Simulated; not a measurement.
What PBEsol and HSE06 cost for Cd16Si16P31Cl

The system is a supercell of composition Cd16Si16P31Cl with a charge of +1 per cell. A run at the HSE06 level (64 atoms, 1×1×1 shifted k mesh) finished in 38 s, on one NVIDIA GB200 GPU and 8 threads of an Arm Neoverse V2.

Cell: 64 atoms, edges of 11.289, 11.289 and 10.501 Å, angles of 90°, 20.91 Å³ per atom. Single point with forces, populations and analysis of states, computed with an electronic-structure code. Settings: plane waves to 420 eV with PAW; a 1×1×1 shifted k mesh; spin-polarised; symmetry off. HSE06 took 38 s on one NVIDIA GB200 GPU and 8 threads of an Arm Neoverse V2. Result: largest force 0.306 eV/Å.

At one k point in this cell, the results of HSE06 may be off.

Starting cell: 64 atoms, edges of 11.289, 11.289 and 10.501 Å, angles of 90°, 20.91 Å³ per atom. Its atoms' positions may differ from those above. Relaxation of the atoms, computed with an electronic-structure code. Further output: populations. Settings: plane waves to 420 eV with PAW; a 1×1×1 shifted k mesh; spin-polarised; symmetry off. PBEsol took 9.5 s on one NVIDIA GB200 GPU and 8 threads of an Arm Neoverse V2. Result: gap 0.40 eV, net moment 1.00 μB.

The HSE06 run was launched with:
    dft run in.yaml --threads 8 --pin off --max-ram 118750MiB --runs-dir r --events-out ev --progress --plain --backend cuda --devices 0, --max-vram 170GiB

Times are wall-clock times, each measured once on a shared host, where other jobs can slow it. Other jobs may have used the GPU too. The times of the program are those of a development build of December 2026. With spin, its times can include a search for a lower state. Gaps lie between the cell's highest filled and lowest empty level on the k mesh. Results belong to these settings; their convergence is not shown here.
